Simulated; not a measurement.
# CaMgO2 at 2 levels of theory: results, times and hardware

The system is a periodic cell of composition CaMgO2. A run at the HSE06 level (64 atoms, 1×1×1 k mesh) finished in 15 s, on one NVIDIA GB300 GPU and 8 threads of an Arm Neoverse V2. Every run below took under a minute.

Cell: 64 atoms, space group P1, edges of 9.035 Å, angles of 90°, 11.52 Å³ per atom. Single point with forces, populations and analysis of states, run with an electronic-structure code. Settings: plane waves to 420 eV with PAW; a 1×1×1 k mesh; no spin polarisation. HSE06 took 15 s on one NVIDIA GB300 GPU and 8 threads of an Arm Neoverse V2. Result: gap 5.89 eV, largest force 0.234 eV/Å.

Starting cell: 64 atoms, space group P1, edges of 8.982 Å, angles of 90°, 11.32 Å³ per atom. Relaxation of the atoms and part of the cell, computed with an electronic-structure code. Further output: populations. Settings: plane waves to 420 eV with PAW; a 1×1×1 shifted k mesh; no spin polarisation. PBEsol took 9.6 s on one NVIDIA GB300 GPU and 8 threads of an Arm Neoverse V2. Result: relaxed volume 11.52 Å³/atom, gap 5.78 eV.

Times are wall-clock times, each measured once on a host shared with other jobs, which makes it rough. Other jobs may have used the GPU too. The program was a development build of December 2026, and later builds may differ in speed. Gaps are read on the k mesh, which can miss the band edges. The 1×1×1 mesh is coarse, and a denser one would cost more. Results belong to these settings; their convergence is not shown here.
